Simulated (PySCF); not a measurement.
# C5H13Ga: results and run times by method

C5H13Ga (SMILES [CH3][GaH][C](C)(C)C) has 19 atoms, and is taken here as neutral and with spin multiplicity 1. An NMR calculation at the PBE0/pcSseg-1 level (191 basis functions) finished in 32 s in PySCF, on 1 thread of an Arm Neoverse V2. Every run below took under a minute.

Neighbour distances: Ga–C 2.04 to 2.09 Å, C–C 1.53 Å, Ga–H 1.62 Å, C–H 1.09 Å. NMR calculations, computed with PySCF 2.14.0 (with in-house routines). Settings: pcSseg-1 (191 functions); density fitting. Each run used 1 thread of an Arm Neoverse V2.
- PW91: 33 s; mean C shielding 152.7 ppm, mean H shielding 29.96 ppm, HOMO–LUMO gap 3.67 eV
- PBE0 (also field gradients and fields on a grid): 32 s; mean C shielding 160.5 ppm, mean H shielding 30.11 ppm, HOMO–LUMO gap 5.60 eV

No cost ratio is given, since the runs differ in settings.

Each time is the wall time of a single run on a shared host, where other jobs can slow it. The results hold for the settings shown, and need not be converged.
